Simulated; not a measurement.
# What r²SCAN and PBE0 cost for BSi2H6O2F

BSi2H6O2F (SMILES FBO[SiH2]O[SiH3]) has 12 atoms, and is taken here as neutral and with spin multiplicity 3, which need not be its ground state. A run at the PBE0/def2-SVPD level (185 basis functions) took 32 s, on 2 threads of an Arm Neoverse V2. Every run below took under a minute.

Neighbour distances include: Si–O 1.64 to 1.68 Å, B–F 1.33 Å, B–O 1.34 Å, Si–H 1.48 to 1.49 Å. Single point, run with an electronic-structure code. Settings: def2-SVPD (185 functions); unrestricted. PBE0 took 32 s on 2 threads of an Arm Neoverse V2. Result: energy −856.78112 hartree.

Another geometry was used too. Neighbour distances include: Si–O 1.61 to 1.63 Å, B–F 1.34 Å, B–O 1.31 Å, Si–H 1.46 Å. Single point, computed with an electronic-structure code. Settings: def2-SVP (122 functions); unrestricted; no search from other starts. r²SCAN-D4 took 10 s on 2 threads of an Arm Neoverse V2. Result: energy −857.10287 hartree.

The PBE0/def2-SVPD run was launched with `dft run input.yaml --threads 2 --pin off --max-ram 5220MiB --events-out events.jsonl --progress --plain --runs-dir runs`.

Times are wall-clock times, each measured once on a host shared with other jobs, which makes it rough. The program was a development build of December 2026, and later builds may differ in speed. Unless noted, its times include a search for a lower state from other starts. The results hold for the settings shown, and need not be converged.
